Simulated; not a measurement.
# HfHSeCl3 at 2 levels of theory: results, times and hardware

HfHSeCl3 has 6 atoms, and is taken here with a charge of +1 and with spin multiplicity 2. A run at the LC-ωPBE/def2-SVP level (123 basis functions) finished in 4.4 s, on 4 threads of an Arm Neoverse V2. Every run below took under a minute.

Neighbour distances: Hf–Se 2.55 Å, Hf–Cl 2.32 Å, Se–H 1.48 Å. Single points, run with an electronic-structure code. Settings: unrestricted; core potential. Hardware for each run: 4 threads of an Arm Neoverse V2.

| Method | Basis | Energy (hartree) | Wall time |
| --- | --- | --- | --- |
| revPBE-D4 | def2-TZVP (205 functions) | −3830.37866 | 14 s |
| LC-ωPBE | def2-SVP (123 functions) | −3829.26662 | 4.4 s |

No ratio is drawn from the two times, since the runs differ in settings.

The LC-ωPBE/def2-SVP run was launched with `dft run in.yaml --threads 4 --pin off --events-out ev --progress --plain --max-ram 10444MiB`.

Times are wall-clock times, each measured once on a shared host, where other jobs can slow it. The program was a development build of December 2026, and later builds may differ in speed. Unless noted, its times include a search for a lower state from other starts. The results hold for the settings shown, and need not be converged.
